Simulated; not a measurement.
# What PBE and HSE06 cost for Mg4Te3O

The system is a crystal of composition Mg4Te3O. A run at the HSE06 level (8 atoms, 4×4×4 k mesh) finished in 2.6 min, on 4 threads of an Arm Neoverse V2. Every run below took under five minutes.

Cell: 8 atoms, space group I4/mmm, edges of 6.954 Å, angles of 132.1°, 132.1° and 70°, 22.66 Å³ per atom. Single points with forces, stress and bands on a path, computed with an electronic-structure code. Settings: no spin polarisation. Hardware for each run: 4 threads of an Arm Neoverse V2.
- PBE (plane waves to 420 eV with PAW; 6×6×6 mesh): 9.2 s; gap 0.59 eV, pressure 0.9 GPa, largest force 0.078 eV/Å
- r²SCAN (plane waves to 500 eV with PAW; 6×6×6 mesh; also fields on a grid): 14 s; gap 1.18 eV, pressure 0.0 GPa, largest force 0.001 eV/Å
- HSE06 (plane waves to 420 eV with PAW; 4×4×4 mesh): 2.6 min; gap 1.30 eV, pressure −0.5 GPa, largest force 0.085 eV/Å
- PBE0 (plane waves to 420 eV with PAW; 4×4×4 mesh): 2.3 min; gap 1.94 eV, pressure −0.5 GPa, largest force 0.082 eV/Å

No ratio to PBE is drawn for r²SCAN, HSE06 or PBE0, since the runs differ in settings.

Starting cell: 8 atoms, space group I4/mmm, edges of 6.992 Å, angles of 132.2°, 132.2° and 70°, 23.01 Å³ per atom. Relaxation of cell and atoms, run with an electronic-structure code. Settings: plane waves to 500 eV with PAW; a 6×6×6 k mesh; no spin polarisation. r²SCAN took 38 s on 4 threads of an Arm Neoverse V2. Result: relaxed volume 22.66 Å³/atom, gap 1.18 eV.

The HSE06 run was launched with `dft run input.yaml --threads 4 --pin off --max-ram 5529MiB --backend cpu --events-out ev --progress --plain --runs-dir out`.

Each time is the wall time of a single run on a host shared with other jobs, which makes it rough. The times of the program are those of a development build of December 2026. Gaps are read on the k mesh, which can miss the band edges. The results hold for the settings shown, and need not be converged.
